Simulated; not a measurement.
# The cost of calculations on Ag2S

The system is a crystal of composition Ag2S. A run at the HSE06 level (6 atoms, 6×2×4 k mesh) took 2.6 min, on 4 threads of an Arm Neoverse V1. Every run below took under five minutes.

Cell: 6 atoms, space group Pc, edges of 4.278, 6.514 and 6.261 Å, angles of 90°, 135.7° and 90°, 20.31 Å³ per atom. Single points with forces, stress and bands on a path, computed with an electronic-structure code. Settings: no spin polarisation. Each run used 4 threads of an Arm Neoverse V1.

| Method | Basis | k mesh | Gap (eV) | Pressure (GPa) | Largest force (eV/Å) | Wall time | Notes |
| --- | --- | --- | --- | --- | --- | --- | --- |
| PBE | PAW, 420 eV | 8×4×6 | 0.09 | 1.4 | 0.015 | 21 s |  |
| r²SCAN | PAW, 500 eV | 8×4×6 | 0.08 | 0.0 | 0.004 | 24 s |  |
| HSE06 | PAW, 420 eV | 6×2×4 | 0.34 | 1.1 | 0.041 | 2.6 min | also fields on a grid |
| PBE0 | PAW, 420 eV | 6×2×4 | 0.95 | 1.0 | 0.039 | 2.8 min |  |

No ratio to PBE is drawn for r²SCAN, HSE06 or PBE0, since the runs differ in settings.

Starting cell: 6 atoms, space group Pc, edges of 4.360, 6.455 and 6.379 Å, angles of 90°, 136° and 90°, 20.80 Å³ per atom. Relaxations of cell and atoms, run with an electronic-structure code. Settings: an 8×4×6 k mesh; no spin polarisation. Hardware for each run: 4 threads of an Arm Neoverse V1.

| Method | Basis | Relaxed volume (Å³/atom) | Gap (eV) | Wall time | Notes |
| --- | --- | --- | --- | --- | --- |
| PBEsol | PAW, 420 eV | 19.31 | 0.08 | 2.1 min | also fields on a grid |
| r²SCAN | PAW, 500 eV | 20.31 | 0.08 | 2.6 min |  |

No ratio is drawn from the two times, since the runs differ in settings.

The HSE06 run was launched with `dft run input.yaml --threads 4 --pin off --max-ram 5529MiB --backend cpu --events-out ev --progress --plain --runs-dir out`.

Each time is the wall time of a single run on a host shared with other jobs, which makes it rough. The program was a development build of December 2026, and later builds may differ in speed. Gaps are read on the k mesh, which can miss the band edges. The results hold for the settings shown, and need not be converged.
